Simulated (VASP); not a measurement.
# TaAlP2SO12: results and run times by method

The system is a periodic cell of composition TaAlP2SO12. A run at the r²SCAN level (34 atoms, 3×3×3 k mesh) finished in 20 min in VASP, with 4 MPI ranks on an Intel Xeon Platinum 8559C (Emerald Rapids).

Cell: 34 atoms, space group Cc, edges of 8.577, 8.577 and 8.842 Å, angles of 118.9°, 118.9° and 59.7°, 13.72 Å³ per atom. Single points with forces, stress and field gradients, computed with VASP 6.6.1. Settings: a 3×3×3 k mesh; no spin polarisation.

| Method | Basis | Gap (eV) | Pressure (GPa) | Largest force (eV/Å) | Wall time | Hardware |
| --- | --- | --- | --- | --- | --- | --- |
| PBE | PAW (Al, O, P, S, Ta_pv), 520 eV | 3.45 | −0.1 | 0.211 | 23 min | 1 MPI rank, Intel Xeon Platinum 8259CL (Cascade Lake) |
| r²SCAN | PAW (Al, O, P, S, Ta_pv), 580 eV | 3.83 | −5.7 | 0.607 | 20 min | 4 MPI ranks, Intel Xeon Platinum 8559C (Emerald Rapids) |

No cost ratio is given, since the runs differ in hardware and settings. The time of r²SCAN includes a first step with PBE, which took 6.5 min.

Each step of the r²SCAN run was launched with `mpirun -np 4 vasp_std > vasp.out`.

Each time is the wall time of a single run on a host shared with other jobs, which makes it rough. Gaps are read on the k mesh, which can miss the band edges. Results belong to these settings; their convergence is not shown here.
